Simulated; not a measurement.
Li2NH: results and run times by method

The system is a periodic cell of composition Li2NH. A run at the r²SCAN level (32 atoms, 6×6×6 k mesh) took 89 s, on 1 thread of an Intel Xeon 6975P-C (Granite Rapids). Every run below took under five minutes.

Cell: 32 atoms, space group Imma, edges of 7.124 Å, angles of 120.2°, 119.9° and 89.8°, 7.98 Å³ per atom. Single points with forces, stress, populations and field gradients, computed with an electronic-structure code. Settings: a 6×6×6 k mesh; no spin polarisation. Each one ran with 1 thread of an Intel Xeon 6975P-C (Granite Rapids).

Method  Basis        Gap (eV)  Pressure (GPa)  Largest force (eV/Å)  Wall time
PBE     PAW, 420 eV  2.66      −0.3            0.102                 45 s
r²SCAN  PAW, 500 eV  3.19      −2.3            0.321                 89 s

No cost ratio is given, since the runs differ in settings.

The r²SCAN run was launched with:
    dft run input.yaml --threads 1 --pin off --max-ram 2560MiB --backend cpu --events-out ev --progress --plain --runs-dir out

Each time is the wall time of a single run on a shared host, where other jobs can slow it. The times of the program are those of a development build of December 2026. Gaps are read on the k mesh, which can miss the band edges. Results belong to these settings; their convergence is not shown here.
